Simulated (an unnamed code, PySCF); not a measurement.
# How long does RPA@HSE06 take for C2H6OS?

C2H6OS has 10 atoms, and is taken here with a charge of −1 and with spin multiplicity 2. A run at the RPA@HSE06/def2-TZVP level (166 basis functions) finished in 41 s in the unnamed code, on 4 threads of an Arm Neoverse V1.

Neighbour distances: S–O 1.48 Å, C–S 1.80 Å, C–H 1.09 Å. Single point, run with the unnamed code. Settings: def2-TZVP (166 functions); unrestricted. RPA@HSE06 (8 frozen orbitals) took 41 s on 4 threads of an Arm Neoverse V1. Result: energy −552.68719 hartree, correlation energy −1.18539 hartree.

Another geometry was used too. Neighbour distances: S–O 1.52 Å, C–S 1.80 Å, C–H 1.10 Å. Single point, computed with PySCF 2.14.0 (with in-house routines). Settings: ma-def2-TZVP (182 functions); unrestricted; density fitting; PBE0-D3(BJ). Result: energy −552.95160 hartree.

The highest filled level lies above zero in at least one run, where the extra charge is then held only by the finite basis.

The RPA@HSE06/def2-TZVP run was launched with `dft run in.yaml --threads 4 --pin off --events-out ev --progress --plain --max-ram 10444MiB`.

Each time is the wall time of a single run on a shared host, where other jobs can slow it. The times of the unnamed code are those of a development build of December 2026. Unless noted, its times include a search for a lower state from other starts. The results hold for the settings shown, and need not be converged.
